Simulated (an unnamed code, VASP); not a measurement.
# ReS2: PBE and r²SCAN

The system is a crystal of composition ReS2. A relaxation of cell and atoms at the r²SCAN level (3 atoms, 10×10×5 k mesh) finished in 56 s in the unnamed code, on 2 threads of an Arm Neoverse V1, building on an earlier run.

Starting cell: 3 atoms, space group P-3m1, edges of 3.431, 3.431 and 5.530 Å, angles of 90°, 90° and 60°, 18.79 Å³ per atom. Relaxation of cell and atoms, computed with the unnamed code. Further output: DOS, Bader charges, populations and fields on a grid. Settings: plane waves to 500 eV with PAW; a 10×10×5 k mesh; no spin polarisation; started from an earlier run. r²SCAN took 56 s on 2 threads of an Arm Neoverse V1. Result: relaxed volume 18.43 Å³/atom, no gap.

Starting cell: 3 atoms, space group P-3m1, edges of 3.103, 3.103 and 7.062 Å, angles of 90°, 90° and 120°, 19.64 Å³ per atom. Relaxation of cell and atoms, run with VASP 6.6.1. Settings: plane waves to 600 eV with PAW (Re, S); a 12×12×6 k mesh; no spin polarisation; PBE. Result: relaxed volume 20.11 Å³/atom, no gap.

The r²SCAN run was launched with `dft run input.yaml --threads 2 --pin off --max-ram 3584MiB --backend cpu --events-out ev --progress --plain --runs-dir out`.

Times are wall-clock times, each measured once on a shared host, where other jobs can slow it. The unnamed code was a development build of December 2026, and later builds may differ in speed. The results hold for the settings shown, and need not be converged.
